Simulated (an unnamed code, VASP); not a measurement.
# ZrZn2Te4 at 2 levels of theory: results, times and hardware

The system is a crystal of composition ZrZn2Te4. A relaxation of cell and atoms at the r²SCAN+rVV10 level (7 atoms, 6×6×6 k mesh) finished in 1.7 min in the unnamed code, on 4 threads of an Arm Neoverse V1.

Starting cell: 7 atoms, space group I422, edges of 6.142 Å, angles of 106.9°, 106.9° and 114.7°, 25.32 Å³ per atom. Relaxation of cell and atoms, computed with the unnamed code. Settings: plane waves to 500 eV with PAW; a 6×6×6 k mesh; no spin polarisation. r²SCAN+rVV10 took 1.7 min on 4 threads of an Arm Neoverse V1. Result: relaxed volume 26.18 Å³/atom, gap 0.04 eV.

The cell is the same as at the start above. Single point with forces and stress, computed with VASP 6.6.1. Settings: plane waves to 500 eV with PAW (Te, Zn, Zr_sv); a 4×4×4 k mesh; no spin polarisation; PBEsol. Result: no gap, pressure 0.1 GPa, largest force 0.024 eV/Å.

The r²SCAN+rVV10 run was launched with `dft run input.yaml --threads 4 --pin off --max-ram 4608MiB --backend cpu --events-out ev --progress --plain --runs-dir out`.

Each time is the wall time of a single run on a host shared with other jobs, which makes it rough. The unnamed code was a development build of December 2026, and later builds may differ in speed. Gaps are read on the k mesh, which can miss the band edges. Results belong to these settings; their convergence is not shown here.
